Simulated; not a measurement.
# C2H2GaSn at 2 levels of theory: results, times and hardware

C2H2GaSn (SMILES [CH+]1[CH]2[Sn][Ga]12) has 6 atoms, and is taken here with a charge of +1 and with spin multiplicity 1. A run at the CCSD(T)/def2-SVP level (96 basis functions) took 17 s, on 1 thread of an Arm Neoverse V1. Every run below took under a minute.

Neighbour distances include: Ga–Sn 2.77 Å, Sn–C 2.27 Å, Ga–C 1.96 to 2.34 Å, C–C 1.35 Å. Single points, computed with an electronic-structure code. Settings: core potential. Each one ran with 1 thread of an Arm Neoverse V1.
- MP2 (def2-TZVPP, 188 functions; 15 frozen orbitals): 9.9 s; energy −2214.05851 hartree, correlation energy −0.81369 hartree
- CCSD(T) (def2-SVP, 96 functions; 15 frozen orbitals): 17 s; energy −2213.48357 hartree, correlation energy −0.58096 hartree

No cost ratio is given, since the runs differ in settings.

The CCSD(T)/def2-SVP run was launched with `dft run input.yaml --threads 1 --pin off --max-ram 2610MiB --events-out events.jsonl --progress --plain --runs-dir runs`.

Times are wall-clock times, each measured once on a host shared with other jobs, which makes it rough. The times of the program are those of a development build of December 2026. Unless noted, its times include a search for a lower state from other starts. Results belong to these settings; their convergence is not shown here.
